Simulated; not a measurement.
# C2H7ISi at 3 levels of theory: results, times and hardware

C2H7ISi has 11 atoms, and is taken here with a charge of +1 and with spin multiplicity 2. A run at the PBE0-D4/def2-TZVP level (191 basis functions) finished in 14 s, on 4 threads of an Arm Neoverse V1, building on an earlier run.

Neighbour distances: Si–I 2.49 Å, Si–C 1.88 Å, Si–H 1.50 Å, C–H 1.11 Å. Single points, run with an electronic-structure code. Settings: def2-TZVP (191 functions); unrestricted; no search from other starts; core potential; started from an earlier run. Each one ran with 4 threads of an Arm Neoverse V1.

| Method | Energy (hartree) | Wall time |
| --- | --- | --- |
| PBE-D4 | −667.11551 | 7.5 s |
| r²SCAN-D4 | −667.42602 | 16 s |
| PBE0-D4 | −667.18051 | 14 s |

No ratio to PBE-D4 is drawn for r²SCAN-D4 or PBE0-D4, because of a start from an earlier run.

The PBE0-D4 run was launched with `dft run in.yaml --threads 4 --pin off --events-out ev --progress --plain --max-ram 3916MiB`.

Each time is the wall time of a single run on a host shared with other jobs, which makes it rough. The program was a development build of December 2026, and later builds may differ in speed. The results hold for the settings shown, and need not be converged.
